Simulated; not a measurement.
# CuCd16Si15P32: results and run times by method

The system is a supercell of composition CuCd16Si15P32 with a charge of −2 per cell. A run at the HSE06 level (64 atoms, 1×1×1 shifted k mesh) took 46 s, on one NVIDIA GB200 GPU and 8 threads of an Arm Neoverse V2.

Cell: 64 atoms, edges of 11.289, 11.289 and 10.501 Å, angles of 90°, 20.91 Å³ per atom. Single points with forces, populations and analysis of states, computed with an electronic-structure code. Settings: a 1×1×1 shifted k mesh; spin-polarised; symmetry off. Hardware for each run: one NVIDIA GB200 GPU and 8 threads of an Arm Neoverse V2.

| Method | Basis | Gap (eV) | Largest force (eV/Å) | Net moment (μB) | Wall time |
| --- | --- | --- | --- | --- | --- |
| r²SCAN | PAW, 500 eV | 0.27 | 0.282 | 1.00 | 7.5 s |
| HSE06 | PAW, 420 eV | – | 0.492 | – | 46 s |

No cost ratio is given, since the runs differ in settings. At one k point in this cell, the results of HSE06 may be off.

The HSE06 run was launched with `dft run in.yaml --threads 8 --pin off --max-ram 118750MiB --runs-dir r --events-out ev --progress --plain --backend cuda --devices 0, --max-vram 170GiB`.

Times are wall-clock times, each measured once on a shared host, where other jobs can slow it. Other jobs may have used the GPU too. The times of the program are those of a development build of December 2026. With spin, its times can include a search for a lower state. Gaps lie between the cell's highest filled and lowest empty level on the k mesh. The results hold for the settings shown, and need not be converged.
